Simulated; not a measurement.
# The cost of calculations on C4H7BrSi

C4H7BrSi (SMILES C#C[SiH](C)CBr) has 13 atoms, and is taken here as neutral and with spin multiplicity 1. A run at the CCSD(T)/def2-SVP level (141 basis functions) needed 41 s, on 2 threads of an Intel Xeon Platinum 8259CL (Cascade Lake). Every run below took under a minute.

Neighbour distances include: C–Br 1.96 Å, Si–C 1.84 to 1.89 Å, C–C 1.22 Å, Si–H 1.49 Å. Single points, computed with an electronic-structure code. Each one ran with 2 threads of an Intel Xeon Platinum 8259CL (Cascade Lake).
- MP2 (def2-TZVPP, 312 functions; 18 frozen orbitals): 19 s; energy −3017.98281 hartree, correlation energy −1.04878 hartree
- CCSD(T) (def2-SVP, 141 functions; 18 frozen orbitals): 41 s; energy −3017.28399 hartree, correlation energy −0.94574 hartree

No ratio is drawn from the two times, since the runs differ in settings.

Another geometry was used too. Neighbour distances include: C–Br 1.96 Å, Si–C 1.85 to 1.92 Å, C–C 1.20 Å, Si–H 1.47 Å. Single point, computed with an electronic-structure code. Settings: def2-SVP (141 functions); no search from other starts. r²SCAN-D4 took 2.9 s on 2 threads of an Intel Xeon Platinum 8259CL (Cascade Lake). Result: energy −3019.59034 hartree, HOMO–LUMO gap 5.39 eV.

The CCSD(T)/def2-SVP run was launched with `dft run input.yaml --threads 2 --pin off --max-ram 5220MiB --events-out events.jsonl --progress --plain --runs-dir runs`.

Times are wall-clock times, each measured once on a shared host, where other jobs can slow it. The times of the program are those of a development build of December 2026. Unless noted, its times include a search for a lower state from other starts. Results belong to these settings; their convergence is not shown here.
